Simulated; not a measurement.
The cost of calculations on C4H3BN2S

C4H3BN2S (SMILES Bc1ncc(C#N)s1) has 11 atoms, and is taken here as neutral and with spin multiplicity 1. A run at the CCSD(T)/def2-SVP level (131 basis functions) took 73 s, on 2 threads of an Intel Xeon at 2.5 GHz (Skylake/Cascade Lake).

Neighbour distances include: C–S 1.73 to 1.78 Å, C–N 1.18 to 1.34 Å, C–C 1.41 to 1.42 Å, B–C 1.54 Å. Single points, run with an electronic-structure code. Each run used 2 threads of an Intel Xeon at 2.5 GHz (Skylake/Cascade Lake).

Method   Basis                       Energy (hartree)  Correlation energy (hartree)  Wall time  Notes
MP2      def2-TZVPP (301 functions)  −685.67236        −1.27606                      44 s       12 frozen orbitals
CCSD(T)  def2-SVP (131 functions)    −685.05641        −1.12512                      73 s       12 frozen orbitals

No ratio is drawn from the two times, since the runs differ in settings.

Another geometry was used too. Neighbour distances include: C–S 1.72 to 1.78 Å, C–N 1.15 to 1.33 Å, C–C 1.39 to 1.40 Å, B–C 1.53 Å. Single point, run with an electronic-structure code. Settings: def2-SVP (131 functions); no search from other starts. r²SCAN-D4 took 6.3 s on 2 threads of an Intel Xeon at 2.5 GHz (Skylake/Cascade Lake). Result: energy −686.19729 hartree, HOMO–LUMO gap 3.35 eV.

The CCSD(T)/def2-SVP run was launched with:
    dft run input.yaml --threads 2 --pin off --max-ram 5220MiB --events-out events.jsonl --progress --plain --runs-dir runs

Times are wall-clock times, each measured once on a shared host, where other jobs can slow it. The program was a development build of December 2026, and later builds may differ in speed. Unless noted, its times include a search for a lower state from other starts. The results hold for the settings shown, and need not be converged.
